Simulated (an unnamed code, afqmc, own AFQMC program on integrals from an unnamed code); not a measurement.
Timings for CH4: PBE, CCSD(T) and more

CH4 has 5 atoms, and is taken here with a charge of +1 and with spin multiplicity 4, which need not be its ground state. A run at the CCSD(T)/def2-QZVPP level (177 basis functions) finished in 19 s in the unnamed code, on 4 threads of an Arm Neoverse N1.

Neighbour distances: C–H 1.12 Å. Single points, run with the unnamed code.

Method         Basis                       Energy (hartree)  Correlation energy (hartree)  Wall time  Hardware                                           Notes
BLYP           cc-pVDZ (34 functions)      −39.61691         –                             2.1 s      1 thread, Arm Neoverse V1                          unrestricted
PBE            cc-pVDZ (34 functions)      −39.58460         –                             1.4 s      1 thread, Arm Neoverse V1                          unrestricted
r²SCAN         cc-pVDZ (34 functions)      −39.62065         –                             2.9 s      1 thread, Arm Neoverse V1                          unrestricted
HF             cc-pVDZ (34 functions)      −39.37476         –                             0.73 s     1 thread, Arm Neoverse V1                          unrestricted
B3LYP          cc-pVDZ (34 functions)      −39.64383         –                             0.81 s     1 thread, Arm Neoverse V1                          unrestricted
PBE0           cc-pVDZ (34 functions)      −39.59130         –                             0.75 s     1 thread, Arm Neoverse V1                          unrestricted
ωB97M-V        cc-pVDZ (34 functions)      −39.59384         –                             3.4 s      1 thread, Arm Neoverse V1                          unrestricted
B2PLYP         cc-pVDZ (34 functions)      −39.58263         –                             0.93 s     1 thread, Arm Neoverse V1                          1 frozen orbital; unrestricted
MP2            def2-mTZVP (31 functions)   −39.47684         −0.09912                      0.30 s     1 thread, Arm Neoverse V1                          1 frozen orbital; unrestricted
RPA@PBE        cc-pVDZ (34 functions)      −39.60555         −0.24135                      1.6 s      1 thread, Arm Neoverse V1                          1 frozen orbital; unrestricted
MRCISD+Q(5,7)  6-31G (17 functions)        −39.42381         –                             1.8 s      1 thread, Arm Neoverse V1                          frozen core; restricted open-shell
CCSD(T)        cc-pVDZ (34 functions)      −39.51179         −0.13703                      1.3 s      1 thread, Arm Neoverse V1                          1 frozen orbital; unrestricted; also forces
CCSD(T)        def2-TZVPP (87 functions)   −39.55620         −0.16338                      3.6 s      1 × NVIDIA H100 + 1 thread, AMD EPYC 7R13 (Zen 3)  1 frozen orbital; unrestricted
CCSD(T)        def2-QZVPP (177 functions)  −39.56698         −0.17126                      19 s       4 threads, Arm Neoverse N1                         1 frozen orbital; unrestricted
CCSDT(Q)       cc-pVDZ (34 functions)      −39.51256         −0.13780                      4.9 s      1 thread, Arm Neoverse V1                          1 frozen orbital; unrestricted
CCSDTQ         6-31G (17 functions)        −39.42376         −0.08393                      12 s       1 thread, Arm Neoverse V1                          1 frozen orbital; unrestricted
full CI        6-31G (17 functions)        −39.42372         –                             1.8 s      1 thread, Arm Neoverse V1                          1 frozen orbital; restricted open-shell

No ratio to PBE/cc-pVDZ is drawn for the higher levels, because of different hardware or settings or searches for a lower state. CCSDT(Q)/cc-pVDZ lies 0.77 millihartree below CCSD(T)/cc-pVDZ.

The geometry is the same as above. Single point, computed with afqmc (an in-house AFQMC program). Settings: cc-pVDZ (34 functions); unrestricted; 7 correlated electrons; integrals made beforehand. AFQMC/HF (phaseless, with the HF trial state; statistical error 0.93 millihartree) result: energy −39.50673 hartree.

The CCSD(T)/def2-QZVPP run was launched with:
    dft run in.yaml --threads 4 --pin off --events-out ev --progress --plain --max-ram 9574MiB

Each time is the wall time of a single run on a host shared with other jobs, which makes it rough. Other jobs may have used the GPU too. The unnamed code was a development build of December 2026, and later builds may differ in speed. Unless noted, its times include a search for a lower state from other starts. Results belong to these settings; their convergence is not shown here.
